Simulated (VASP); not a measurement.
# How long does HSE06 take for Zr2Se2S2?

The system is an interface cell of composition Zr2Se2S2. A run at the HSE06 level (6 atoms, 6×6×1 k mesh) took 33 min in VASP, with 4 MPI ranks on an Intel Xeon Platinum 8488C (Sapphire Rapids).

Cell: 6 atoms, edges of 3.711, 3.711 and 24.260 Å, angles of 90°, 90° and 120°. Single points with forces and stress, run with VASP 6.6.1. Settings: plane waves to 400 eV with PAW (S, Se, Zr_sv); no spin polarisation.
- PBE (12×12×1 mesh; also fields on a grid): 2.8 min with 1 MPI rank on an AMD EPYC (Zen 5); gap 0.18 eV, largest force 0.122 eV/Å
- HSE06 (6×6×1 mesh): 33 min with 4 MPI ranks on an Intel Xeon Platinum 8488C (Sapphire Rapids); gap 0.85 eV, largest force 0.300 eV/Å

No ratio is drawn from the two times, since the runs differ in hardware and settings. The time of HSE06 includes a first step with PBE, which took 22 s.

Each step of the HSE06 run was launched with `mpirun -np 4 vasp_std > vasp.out`.

Each time is the wall time of a single run on a shared host, where other jobs can slow it. Gaps lie between the cell's highest filled and lowest empty level on the k mesh. The results hold for the settings shown, and need not be converged.
